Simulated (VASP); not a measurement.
# Fe3Al at 3 levels of theory: results, times and hardware

The system is a crystal of composition Fe3Al. A relaxation of cell and atoms at the r²SCAN level (4 atoms, 12×12×12 k mesh) took 17 min in VASP, with 1 MPI rank on an Intel Xeon.

Starting cell: 4 atoms, space group Fm-3m, edges of 4.083 Å, angles of 60°, 12.03 Å³ per atom. Relaxations of cell and atoms, computed with VASP 6.6.1. Further output: populations. Settings: plane waves to 600 eV with PAW (Al, Fe); spin-polarised.
- LDA (7×7×7 mesh): 5.2 min with 1 MPI rank on an Intel Xeon Platinum 8488C (Sapphire Rapids); relaxed volume 10.60 Å³/atom, no gap, net moment 3.16 μB
- PBEsol-D3(BJ) (9×9×9 mesh): 4.3 min with 1 MPI rank on an Intel Xeon; relaxed volume 11.01 Å³/atom, no gap, net moment 5.42 μB
- r²SCAN (12×12×12 mesh): 17 min with 1 MPI rank on an Intel Xeon; relaxed volume 12.04 Å³/atom, no gap, net moment 7.33 μB

No ratio to LDA is drawn for r²SCAN, since the runs differ in hardware and settings. The time of r²SCAN includes a first step with PBE, which took 97 s.

Each step of the r²SCAN run was launched with `mpirun -np 1 vasp_std > vasp.out`.

Times are wall-clock times, each measured once on a host shared with other jobs, which makes it rough. Results belong to these settings; their convergence is not shown here.
